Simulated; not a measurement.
# How long does r²SCAN take for BeAu?

The system is a crystal of composition BeAu. A run at the r²SCAN level (2 atoms, 18×18×18 k mesh) needed 77 s, on 1 thread of an Arm Neoverse V2. Every run below took under five minutes.

Cell: 2 atoms, space group P-6m2, edges of 3.347, 3.347 and 2.924 Å, angles of 90°, 90° and 120°, 14.18 Å³ per atom. Single points with forces, stress, bands on a path, DOS, Bader charges and populations, run with an electronic-structure code. Settings: an 18×18×18 k mesh; no spin polarisation. Each run used 1 thread of an Arm Neoverse V2.

| Method | Basis | Gap (eV) | Pressure (GPa) | Wall time | Notes |
| --- | --- | --- | --- | --- | --- |
| PBE | PAW, 420 eV | none | 0.0 | 41 s | also fields on a grid |
| PBEsol | PAW, 420 eV | none | −4.5 | 41 s | also fields on a grid |
| r²SCAN | PAW, 500 eV | none | −1.9 | 77 s |  |

No ratio to PBE is drawn for r²SCAN, since the runs differ in settings.

The r²SCAN run was launched with `dft run input.yaml --threads 1 --pin off --max-ram 2560MiB --backend cpu --events-out ev --progress --plain --runs-dir out`.

Each time is the wall time of a single run on a host shared with other jobs, which makes it rough. The times of the program are those of a development build of December 2026. Results belong to these settings; their convergence is not shown here.
